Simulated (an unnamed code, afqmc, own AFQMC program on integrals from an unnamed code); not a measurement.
# TiN: results and run times by method

TiN has 2 atoms, and is taken here as neutral and with spin multiplicity 2. A run at the CCSDT(Q)/def2-TZVP level (76 basis functions) finished in 29 s in the unnamed code, on one NVIDIA H100 GPU and 1 thread of an AMD EPYC 7R13 (Zen 3).

Neighbour distances: Ti–N 1.54 Å. Single points, computed with the unnamed code.

| Method | Basis | Energy (hartree) | Correlation energy (hartree) | Wall time | Hardware | Notes |
| --- | --- | --- | --- | --- | --- | --- |
| PBE | def2-SVP (45 functions) | −903.69038 | – | 9.0 s | 1 thread, Arm Neoverse V2 | unrestricted |
| revPBE | def2-SVP (45 functions) | −903.86335 | – | 8.0 s | 1 thread, Arm Neoverse V2 | unrestricted |
| r²SCAN | def2-SVP (45 functions) | −903.90064 | – | 11 s | 1 thread, Arm Neoverse V2 | unrestricted |
| HF | def2-SVP (45 functions) | −902.58022 | – | 7.0 s | 1 thread, Arm Neoverse V2 | unrestricted |
| B3LYP | def2-SVP (45 functions) | −903.97221 | – | 3.4 s | 1 thread, Arm Neoverse V2 | unrestricted |
| PBE0 | def2-SVP (45 functions) | −903.68974 | – | 3.4 s | 1 thread, Arm Neoverse V2 | unrestricted |
| ωB97M-V | def2-SVP (45 functions) | −903.87643 | – | 29 s | 1 thread, Arm Neoverse V2 | unrestricted |
| B2PLYP | def2-SVP (45 functions) | −903.67145 | – | 5.5 s | 1 thread, Arm Neoverse V2 | 10 frozen orbitals; unrestricted |
| MP2 | def2-SVP (45 functions) | −902.85144 | −0.27122 | 0.42 s | 1 thread, Arm Neoverse V2 | 10 frozen orbitals; unrestricted; no search from other starts |
| RPA@PBE | def2-SVP (45 functions) | −902.99727 | −0.45875 | 13 s | 1 thread, Arm Neoverse V2 | 10 frozen orbitals; unrestricted |
| CCSD(T) | def2-SVP (45 functions) | −902.89175 | −0.32040 | 15 s | 1 thread, Arm Neoverse V2 | 10 frozen orbitals; restricted open-shell |
| CCSDT | STO-3G (23 functions) | −893.51683 | −0.14990 | 3.7 s | 1 thread, Arm Neoverse V2 | 10 frozen orbitals; restricted open-shell |
| CCSDT(Q) | def2-TZVP (76 functions) | −903.11819 | −0.36695 | 29 s | 1 × NVIDIA H100 + 1 thread, AMD EPYC 7R13 (Zen 3) | 10 frozen orbitals; unrestricted |

No ratio to PBE/def2-SVP is drawn for the higher levels, because of different hardware or settings or searches for a lower state. ⟨S²⟩ of the unrestricted determinant reaches 1.34, against 0.75 for a pure spin state. The T1 diagnostic reaches 0.099, so coupled cluster is less dependable here than usual.

The geometry is the same as above. Single point, computed with afqmc (an in-house AFQMC program). Settings: def2-TZVP (76 functions); restricted open-shell; 9 correlated electrons; integrals made beforehand; AFQMC/HF (phaseless, with the HF trial state; statistical error 1.19 millihartree). Result: energy −903.10927 hartree.

Another geometry was used too. Neighbour distances: Ti–N 1.65 Å. Single points, run with the unnamed code. Settings: def2-TZVPP (95 functions); unrestricted. Each run used one NVIDIA H100 GPU and 2 threads of an AMD EPYC 7R13 (Zen 3).

| Method | Energy (hartree) | Correlation energy (hartree) | Wall time | Notes |
| --- | --- | --- | --- | --- |
| PBE | −903.86738 | – | 14 s |  |
| RPA@PBE | −903.25801 | −0.57258 | 8.5 s | 10 frozen orbitals |

No ratio is drawn from the two times, because of searches for a lower state.

The CCSDT(Q)/def2-TZVP run was launched with `dft run in.yaml --threads 1 --pin off --events-out ev --progress --plain --max-ram 16896MiB --backend cuda --devices 0, --max-vram 18GiB`.

Times are wall-clock times, each measured once on a host shared with other jobs, which makes it rough. Other jobs may have used the GPU too. The unnamed code was a development build of December 2026, and later builds may differ in speed. Unless noted, its times include a search for a lower state from other starts. Results belong to these settings; their convergence is not shown here.
